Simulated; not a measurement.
# What PBE and CCSD(T) cost for In2S3

In2S3 has 5 atoms, and is taken here with a charge of −1 and with spin multiplicity 2. A run at the CCSD(T)/def2-SVPD level (145 basis functions) took 2.1 min, on 4 threads of an Arm Neoverse V2, building on an earlier run. Every run below took under five minutes.

Neighbour distances: In–In 3.32 Å, In–S 2.33 to 2.56 Å. Single points, run with an electronic-structure code. Settings: unrestricted; no search from other starts. Each one ran with 4 threads of an Arm Neoverse V2.

| Method | Basis | Energy (hartree) | Correlation energy (hartree) | Wall time | Notes |
| --- | --- | --- | --- | --- | --- |
| BLYP-D4 | def2-TZVPD (250 functions) | −1575.06159 | – | 17 s | core potential; started from an earlier run |
| PBE-D4 | def2-TZVPD (250 functions) | −1574.63727 | – | 8.0 s | core potential; started from an earlier run |
| r²SCAN-D4 | def2-TZVPD (250 functions) | −1575.19310 | – | 21 s | core potential; started from an earlier run |
| HF | STO-3G (81 functions) | −12545.28209 | – | 1.9 s |  |
| PBE0-D4 | def2-TZVPD (250 functions) | −1574.71477 | – | 26 s | core potential; started from an earlier run; also forces |
| ωB97M-V | def2-TZVPD (250 functions) | −1574.95538 | – | 38 s | core potential; started from an earlier run |
| MP2 | def2-TZVPD (250 functions) | −1572.32948 | −1.06125 | 10 s | 23 frozen orbitals; core potential; started from an earlier run |
| RPA@PBE | def2-TZVPD (250 functions) | −1572.79058 | −1.62997 | 18 s | 23 frozen orbitals; core potential; started from an earlier run |
| CCSD(T) | def2-SVPD (145 functions) | −1571.51185 | −0.64463 | 2.1 min | 23 frozen orbitals; core potential; started from an earlier run |

No ratio to PBE-D4/def2-TZVPD is drawn for the higher levels, because of different settings or a start from an earlier run. The highest filled level lies above zero in at least one run, where the extra charge is then held only by the finite basis.

The CCSD(T)/def2-SVPD run was launched with `dft run in.yaml --threads 4 --pin off --events-out ev --progress --plain --max-ram 4787MiB`.

Times are wall-clock times, each measured once on a shared host, where other jobs can slow it. The program was a development build of December 2026, and later builds may differ in speed. The results hold for the settings shown, and need not be converged.
